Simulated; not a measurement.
How long does B3LYP take for N2H7?

N2H7 has 9 atoms, and is taken here with a charge of +1 and with spin multiplicity 1. A geometry optimisation at the B3LYP-D4/def2-TZVPP level (160 basis functions) took 3.1 min, on 4 threads of an AMD EPYC (Zen 3).

Neighbour distances at the start: N–H 1.03 Å. No bond of normal length joins NH3, NH3 and H, which come within 1.31 Å. Geometry optimisations, run with an electronic-structure code.

Method     Basis                       Energy (hartree)  Wall time  Hardware
PBE-D4     def2-SVP (63 functions)     −113.27403        13 s       2 threads, Intel Xeon at 2.5 GHz (Skylake/Cascade Lake)
r²SCAN-D4  def2-TZVPP (160 functions)  −113.48555        73 s       4 threads, AMD EPYC (Zen 3)
HF         6-31G* (44 functions)       −112.75701        29 s       2 threads, Intel Xeon at 2.5 GHz (Skylake/Cascade Lake)
B3LYP-D4   def2-TZVPP (160 functions)  −113.56332        3.1 min    4 threads, AMD EPYC (Zen 3)
PBE0-D4    def2-TZVPP (160 functions)  −113.42106        44 s       4 threads, AMD EPYC (Zen 3)

No ratio to PBE-D4/def2-SVP is drawn for r²SCAN-D4/def2-TZVPP, B3LYP-D4/def2-TZVPP or PBE0-D4/def2-TZVPP, since the runs differ in hardware and settings. A busy host probably lengthened the run of HF/6-31G*.

The B3LYP-D4/def2-TZVPP run was launched with:
    dft run input.yaml --threads 4 --pin off --max-ram 10240MiB --backend cpu --events-out ev --progress --plain --runs-dir out

Each time is the wall time of a single run on a shared host, where other jobs can slow it. The times of the program are those of a development build of December 2026. Unless noted, its times include a search for a lower state from other starts. Results belong to these settings; their convergence is not shown here.
